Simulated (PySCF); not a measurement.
# The cost of calculations on CH3BBr2O

CH3BBr2O has 8 atoms, and is taken here as neutral and with spin multiplicity 1. A run at the CCSD(T)/def2-TZVPP level (231 basis functions) needed 11 min in PySCF, on 2 threads of an Intel Xeon Platinum 8488C (Sapphire Rapids).

Neighbour distances: B–Br 1.92 to 1.93 Å, C–O 1.42 Å, B–O 1.33 Å, C–H 1.09 Å. Single points, computed with PySCF 2.14.0. Settings: def2-TZVPP (231 functions); density fitting. Each run used 2 threads of an Intel Xeon Platinum 8488C (Sapphire Rapids).

| Method | Energy (hartree) | Correlation energy (hartree) | HOMO–LUMO gap (eV) | Dipole (D) | Wall time | Notes |
| --- | --- | --- | --- | --- | --- | --- |
| PBE-D4 | −5287.52839 | – | 5.37 | 2.45 | 20 s |  |
| SVWN5 | −5280.20516 | – | 5.28 | 2.52 | 16 s |  |
| r²SCAN-D4 | −5288.36463 | – | 6.00 | 2.54 | 29 s |  |
| B3LYP-D4 | −5288.54215 | – | 7.14 | 2.52 | 15 s |  |
| PBE0-D4 | −5287.71724 | – | 7.59 | 2.52 | 14 s |  |
| ωB97M-V | −5288.13087 | – | 11.84 | 2.56 | 64 s |  |
| PBE-QIDH | −5286.99239 | – | – | – | 14 s | 31 frozen orbitals |
| MP2 | −5284.99535 | −0.82584 | – | – | 5.1 s | 31 frozen orbitals |
| CCSD(T) | −5285.07306 | −0.90355 | – | – | 11 min | 31 frozen orbitals |

At the same numerical settings on the same kind of machine, r²SCAN-D4 took about 1.4 times as long as PBE-D4, ωB97M-V about 3.2 times and PBE-QIDH about 0.67 times. A ratio under one can come from fewer iterations or a quieter host. No ratio to PBE-D4 is drawn for MP2 or CCSD(T), because of possibly different loads on the hosts. MP2 gives 91 % of the correlation energy of CCSD(T).

The CCSD(T) run was launched with `python input.py`.

Times are wall-clock times, each measured once on a shared host, where other jobs can slow it. Results belong to these settings; their convergence is not shown here.
